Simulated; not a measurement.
# C4H8AlCl: results and run times by method

C4H8AlCl (SMILES C=[C](CC)[AlH][Cl]) has 14 atoms, and is taken here as neutral and with spin multiplicity 1. A run at the r²SCAN-D4/def2-SVP level (132 basis functions) finished in 1.5 s, on 4 threads of an Arm Neoverse V2. Every run below took under ten seconds.

Neighbour distances include: Al–Cl 2.02 Å, Al–C 1.99 Å, C–C 1.33 to 1.53 Å, Al–H 1.54 Å. Single points, computed with an electronic-structure code. Hardware for each run: 4 threads of an Arm Neoverse V2.
- r²SCAN-D4 (def2-SVP, 132 functions; no search from other starts): 1.5 s; energy −859.42078 hartree
- HF (STO-3G, 46 functions): 0.14 s; energy −847.94425 hartree

No ratio is drawn from the two times, since the runs differ in settings.

The r²SCAN-D4/def2-SVP run was launched with `dft run input.yaml --threads 4 --pin off --max-ram 7830MiB --events-out events.jsonl --progress --plain --runs-dir runs`.

Times are wall-clock times, each measured once on a host shared with other jobs, which makes it rough. The times of the program are those of a development build of December 2026. Unless noted, its times include a search for a lower state from other starts. Results belong to these settings; their convergence is not shown here.
